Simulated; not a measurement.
# What PBE and CCSD(T) cost for CH7NSSi

CH7NSSi (SMILES NC[SiH2]S) has 11 atoms, and is taken here as neutral and with spin multiplicity 1. A run at the CCSD(T)/def2-TZVPP level (244 basis functions) finished in 89 s, on 4 threads of an Arm Neoverse V1. Every run below took under five minutes.

Neighbour distances include: Si–S 2.14 Å, Si–C 1.88 Å, C–N 1.46 Å, S–H 1.34 Å. Single points, run with an electronic-structure code. Hardware for each run: 4 threads of an Arm Neoverse V1.

| Method | Basis | Energy (hartree) | Correlation energy (hartree) | HOMO–LUMO gap (eV) | Dipole (D) | Wall time | Notes |
| --- | --- | --- | --- | --- | --- | --- | --- |
| PBE-D4 | def2-TZVPP (244 functions) | −784.39405 | – | 5.10 | 2.48 | 2.2 s | also forces |
| r²SCAN-D4 | def2-TZVPP (244 functions) | −784.72725 | – | 5.82 | 2.54 | 4.2 s | also forces |
| PBE0-D4 | def2-TZVPP (244 functions) | −784.46850 | – | 7.40 | – | 2.6 s |  |
| ωB97M-V | def2-TZVPP (244 functions) | −784.74036 | – | 11.33 | 2.47 | 10 s | also forces |
| ωB97X-V | def2-TZVPP (244 functions) | −784.70332 | – | 11.83 | – | 7.0 s |  |
| B2PLYP | def2-TZVPP (244 functions) | −784.50311 | – | – | – | 4.4 s | 12 frozen orbitals |
| MP2 | def2-QZVPP (464 functions) | −783.71495 | −0.74814 | – | – | 18 s | 12 frozen orbitals |
| CCSD(T) | def2-TZVPP (244 functions) | −783.72151 | −0.77990 | – | – | 89 s | 12 frozen orbitals |

On like hardware and at like settings, r²SCAN-D4/def2-TZVPP took about 1.9 times as long as PBE-D4/def2-TZVPP, and ωB97M-V/def2-TZVPP about 4.5 times. No ratio to PBE-D4/def2-TZVPP is drawn for the other higher levels, since the runs differ in settings.

The CCSD(T)/def2-TZVPP run was launched with `dft run in.yaml --threads 4 --pin off --events-out ev --progress --plain --max-ram 10444MiB`.

Each time is the wall time of a single run on a shared host, where other jobs can slow it. The program was a development build of December 2026, and later builds may differ in speed. Unless noted, its times include a search for a lower state from other starts. The results hold for the settings shown, and need not be converged.
